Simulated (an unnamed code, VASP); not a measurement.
# How long does G₀W₀@PBE take for MgCdSe2?

The system is a crystal of composition MgCdSe2. A run at the G₀W₀@PBE level (4 atoms, 4×4×4 k mesh) finished in 16 min in the unnamed code, on 2 threads of an Arm Neoverse V2.

Cell: 4 atoms, space group R3m, edges of 7.387 Å, angles of 33.6°, 27.55 Å³ per atom. Single points, run with the unnamed code. Settings: no spin polarisation.

| Method | Basis | k mesh | Gap (eV) | Pressure (GPa) | Largest force (eV/Å) | Wall time | Hardware | Notes |
| --- | --- | --- | --- | --- | --- | --- | --- | --- |
| PBE | PAW, 420 eV | 8×8×8 | 1.33 | 1.3 | 0.031 | 11 s | 2 threads, Arm Neoverse V2 | also forces, stress and bands on a path |
| r²SCAN | PAW, 500 eV | 6×6×6 | 1.86 | 0.0 | 0.002 | 13 s | 2 threads, Arm Neoverse V2 | also forces and stress |
| HSE06 | PAW, 420 eV | 4×4×4 | 2.28 | 0.3 | 0.016 | 74 s | 4 threads, Arm Neoverse V2 | also forces, stress, bands on a path and fields on a grid |
| G₀W₀@PBE | PAW, 420 eV | 4×4×4 | 2.28 | – | – | 16 min | 2 threads, Arm Neoverse V2 | 414 empty bands; screening to 140 eV; contour deformation |

No ratio to PBE is drawn for r²SCAN, HSE06 or G₀W₀@PBE, since the runs differ in hardware or settings. The 2.28 eV of G₀W₀@PBE is a quasiparticle gap; its starting point has 1.32 eV.

The cell is the same as above. Single points, run with VASP 6.6.1. Settings: no spin polarisation.

| Method | Basis | k mesh | Gap (eV) | Pressure (GPa) | Largest force (eV/Å) | Notes |
| --- | --- | --- | --- | --- | --- | --- |
| PBE | PAW (Cd, Mg, Se), 600 eV | 4×4×4 | 1.32 | 1.5 | 0.078 | also forces, stress and fields on a grid |
| r²SCAN | PAW (Cd, Mg, Se), 660 eV | 6×6×6 | 1.85 | 0.0 | 0.047 | also forces, stress and fields on a grid |
| HSE06 | PAW (Cd, Mg, Se), 520 eV | 4×4×4 | 2.28 | 0.2 | 0.043 | also forces and stress |
| G₀W₀@PBE | PAW (Cd_GW, Mg_GW, Se_GW), 500 eV | 4×4×4 | 2.25 | – | – | 192 bands; screening to 80 eV; PRECFOCK = Fast |

The 2.25 eV of G₀W₀@PBE is a quasiparticle gap; its starting point has 1.31 eV.

Starting cell: 4 atoms, space group R3m, edges of 7.338 Å, angles of 33.7°, 27.13 Å³ per atom. Relaxation of cell and atoms, computed with the unnamed code. Further output: fields on a grid. Settings: plane waves to 500 eV with PAW; a 6×6×6 k mesh; no spin polarisation. r²SCAN+rVV10 took 2.7 min on 2 threads of an Intel Xeon at 2.5 GHz (Skylake/Cascade Lake). Result: relaxed volume 27.20 Å³/atom, gap 1.85 eV.

The G₀W₀@PBE (unnamed code) run was launched with `dft run input.yaml --threads 2 --pin off --max-ram 3686MiB --backend cpu --events-out ev --progress --plain --runs-dir out`.

Times are wall-clock times, each measured once on a shared host, where other jobs can slow it. The unnamed code was a development build of December 2026, and later builds may differ in speed. Gaps are read on the k mesh, which can miss the band edges. The results hold for the settings shown, and need not be converged.
